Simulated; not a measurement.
# How long does PBE0 take for SiH2O2Cl2?

SiH2O2Cl2 has 7 atoms, and is taken here with a charge of +1 and with spin multiplicity 2. A run at the PBE0-D4/def2-TZVP level (185 basis functions) took 36 s, on 4 threads of an Intel Xeon at 2.5 GHz, building on an earlier run. Every run below took under a minute.

Neighbour distances: Si–Cl 2.06 Å, Si–O 1.63 Å, O–H 0.96 Å. Single points, run with an electronic-structure code. Settings: def2-TZVP (185 functions); unrestricted; no search from other starts; started from an earlier run. Each one ran with 4 threads of an Intel Xeon at 2.5 GHz.

| Method | Energy (hartree) | Wall time |
| --- | --- | --- |
| PBE-D4 | −1360.80006 | 9.0 s |
| r²SCAN-D4 | −1361.31334 | 16 s |
| PBE0-D4 | −1360.87644 | 36 s |

No ratio to PBE-D4 is drawn for r²SCAN-D4 or PBE0-D4, because of a start from an earlier run.

The PBE0-D4 run was launched with `dft run in.yaml --threads 4 --pin off --events-out ev --progress --plain --max-ram 3916MiB`.

Each time is the wall time of a single run on a host shared with other jobs, which makes it rough. The program was a development build of December 2026, and later builds may differ in speed. The results hold for the settings shown, and need not be converged.
